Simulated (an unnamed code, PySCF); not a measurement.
# How long does B2PLYP take for CHF3S?

CHF3S has 6 atoms, and is taken here with a charge of +1 and with spin multiplicity 2. A run at the B2PLYP/6-311G** level (104 basis functions) finished in 36 s in PySCF, on 1 thread of an Arm Neoverse V1.

Neighbour distances: C–S 1.82 Å, C–F 1.33 to 1.34 Å, S–H 1.35 Å. Single point, computed with the unnamed code. Settings: def2-TZVPD (212 functions); unrestricted PBE0. Result: energy −735.73244 hartree.

Another geometry was used too. Neighbour distances: C–S 1.80 Å, C–F 1.33 Å, S–H 1.34 Å. Single point, run with PySCF 2.14.0. Settings: 6-311G** (104 functions); unrestricted. B2PLYP (9 frozen orbitals) took 36 s on 1 thread of an Arm Neoverse V1. Result: energy −735.75527 hartree.

The B2PLYP/6-311G** run was launched with `OMP_NUM_THREADS=1 python run.py`.

Each time is the wall time of a single run on a shared host, where other jobs can slow it. The unnamed code was a development build of December 2026. Results belong to these settings; their convergence is not shown here.
